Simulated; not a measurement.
C7H5PS: results and run times by method

C7H5PS (SMILES C#Cc1ccpc(S)c1) has 14 atoms, and is taken here as neutral and with spin multiplicity 1. A run at the CCSD(T)/def2-SVP level (159 basis functions) needed 1.9 min, on 2 threads of an Arm Neoverse V1. Every run below took under five minutes.

Neighbour distances include: C–S 1.78 Å, C–P 1.74 to 1.77 Å, C–C 1.21 to 1.43 Å, S–H 1.35 Å. Single points, computed with an electronic-structure code. Hardware for each run: 2 threads of an Arm Neoverse V1.

Method   Basis                       Energy (hartree)  Correlation energy (hartree)  Wall time  Notes
MP2      def2-TZVPP (371 functions)  −1007.69227       −1.40598                      38 s       17 frozen orbitals
CCSD(T)  def2-SVP (159 functions)    −1006.98833       −1.25279                      1.9 min    17 frozen orbitals

No ratio is drawn from the two times, since the runs differ in settings.

Another geometry was used too. Neighbour distances include: C–S 1.77 Å, C–P 1.73 to 1.75 Å, C–C 1.20 to 1.41 Å, S–H 1.33 Å. Single point, run with an electronic-structure code. Settings: def2-SVP (159 functions); no search from other starts. r²SCAN-D4 took 5.7 s on 2 threads of an Arm Neoverse V1. Result: energy −1008.58159 hartree, HOMO–LUMO gap 3.02 eV.

The CCSD(T)/def2-SVP run was launched with:
    dft run input.yaml --threads 2 --pin off --max-ram 5220MiB --events-out events.jsonl --progress --plain --runs-dir runs

Each time is the wall time of a single run on a host shared with other jobs, which makes it rough. The times of the program are those of a development build of December 2026. Unless noted, its times include a search for a lower state from other starts. Results belong to these settings; their convergence is not shown here.
